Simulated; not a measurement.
# NaSi2H5 at 2 levels of theory: results, times and hardware

NaSi2H5 (SMILES [Na][SiH2][SiH3]) has 8 atoms, and is taken here as neutral and with spin multiplicity 3, which need not be its ground state. A run at the PBE0/def2-TZVPD level (166 basis functions) needed 23 s, on 1 thread of an Arm Neoverse V1. Every run below took under a minute.

Neighbour distances: Si–Si 2.35 Å, Na–Si 2.75 Å, Si–H 1.50 to 1.51 Å. Single point, run with an electronic-structure code. Settings: def2-TZVPD (166 functions); unrestricted. PBE0 took 23 s on 1 thread of an Arm Neoverse V1. Result: energy −743.84212 hartree.

Another geometry was used too. Neighbour distances: Si–Si 2.28 Å, Na–Si 2.78 Å, Si–H 1.46 to 1.49 Å. Single point, computed with an electronic-structure code. Settings: def2-SVP (76 functions); unrestricted; no search from other starts. r²SCAN-D4 took 5.4 s on 1 thread of an Arm Neoverse V1. Result: energy −743.84041 hartree.

The PBE0/def2-TZVPD run was launched with `dft run input.yaml --threads 1 --pin off --max-ram 2610MiB --events-out events.jsonl --progress --plain --runs-dir runs`.

Each time is the wall time of a single run on a shared host, where other jobs can slow it. The times of the program are those of a development build of December 2026. Unless noted, its times include a search for a lower state from other starts. The results hold for the settings shown, and need not be converged.
